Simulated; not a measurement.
The cost of calculations on Bi2Te

Bi2Te has 3 atoms, and is taken here as neutral and with spin multiplicity 3, which need not be its ground state. A run at the RPA@PBE/def2-TZVP level (150 basis functions) finished in 3.6 s, on 4 threads of an AMD EPYC 9B14, building on an earlier run. Every run below took under ten seconds.

Neighbour distances: Bi–Bi 2.99 Å, Bi–Te 2.83 Å. Single points, run with an electronic-structure code. Settings: def2-TZVP (150 functions); unrestricted; no search from other starts; core potential; started from an earlier run. Hardware for each run: 4 threads of an AMD EPYC 9B14.

Method     Energy (hartree)  Correlation energy (hartree)  Wall time  Notes
LDA        −696.46280        –                             0.85 s
PBE-D4     −697.45216        –                             1.5 s
r²SCAN-D4  −697.70036        –                             3.3 s
HSE06-D4   −697.41108        –                             2.5 s
PBE0-D4    −697.41331        –                             2.4 s
ωB97X-V    −697.30044        –                             6.0 s
MP2        −695.50912        −1.28543                      2.8 s      12 frozen orbitals
RPA@PBE    −695.76217        −1.58600                      3.6 s      12 frozen orbitals

No ratio to PBE-D4 is drawn for the higher levels, because of a start from an earlier run.

The RPA@PBE run was launched with:
    dft run in.yaml --threads 4 --pin off --events-out ev --progress --plain --max-ram 3916MiB

Times are wall-clock times, each measured once on a host shared with other jobs, which makes it rough. The program was a development build of December 2026, and later builds may differ in speed. Results belong to these settings; their convergence is not shown here.
